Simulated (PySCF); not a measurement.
C6H20Si3: results and run times by method

C6H20Si3 (SMILES CC([SiH3])CC([SiH3])C(C)[SiH3]) has 29 atoms, and is taken here as neutral and with spin multiplicity 1. An NMR calculation at the PBE0/6-31G* level (178 basis functions) needed 49 s in PySCF, on 1 thread of an AMD EPYC 7R43 (Zen 3). Every run below took under five minutes.

Neighbour distances: Si–C 1.91 Å, C–C 1.53 to 1.54 Å, Si–H 1.46 to 1.47 Å, C–H 1.09 to 1.10 Å. NMR calculations, computed with PySCF 2.14.0 (with in-house routines). Settings: 6-31G* (178 functions); density fitting. Each run used 1 thread of an AMD EPYC 7R43 (Zen 3).

Method  Mean C shielding (ppm)  Mean H shielding (ppm)  HOMO–LUMO gap (eV)  Wall time
PBE0    174.9                   29.79                   8.66                49 s
ωB97X   178.5                   29.97                   13.02               62 s

Each time is the wall time of a single run on a shared host, where other jobs can slow it. The results hold for the settings shown, and need not be converged.
